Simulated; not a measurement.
# How long does CCSD(T) take for CH3SSi?

CH3SSi has 6 atoms, and is taken here with a charge of +1 and with spin multiplicity 1. A run at the CCSD(T)/def2-TZVPP level (157 basis functions) took 11 s, on 2 threads of an Arm Neoverse V2. Every run below took under a minute.

Neighbour distances: C–S 1.57 Å, Si–C 1.81 Å, Si–H 1.47 Å, C–H 1.15 Å. Single points, computed with an electronic-structure code. Settings: def2-TZVPP (157 functions). Each one ran with 2 threads of an Arm Neoverse V2.
- PBE-D4: 1.1 s; energy −726.88194 hartree
- r²SCAN-D4: 2.3 s; energy −727.16632 hartree
- B3LYP-D4: 1.6 s; energy −727.29368 hartree
- PBE0-D4: 1.4 s; energy −726.93450 hartree, HOMO–LUMO gap 3.35 eV
- ωB97M-V: 4.9 s; energy −727.17965 hartree
- CCSD(T) (11 frozen orbitals): 11 s; energy −726.23566 hartree, correlation energy −0.48900 hartree

On like hardware and at like settings, r²SCAN-D4 took about 2.0 times as long as PBE-D4, ωB97M-V about 4.2 times and CCSD(T) about 9.1 times.

The CCSD(T) run was launched with `dft run in.yaml --threads 2 --pin off --events-out ev --progress --plain --max-ram 4352MiB`.

Each time is the wall time of a single run on a host shared with other jobs, which makes it rough. The times of the program are those of a development build of December 2026. Unless noted, its times include a search for a lower state from other starts. The results hold for the settings shown, and need not be converged.
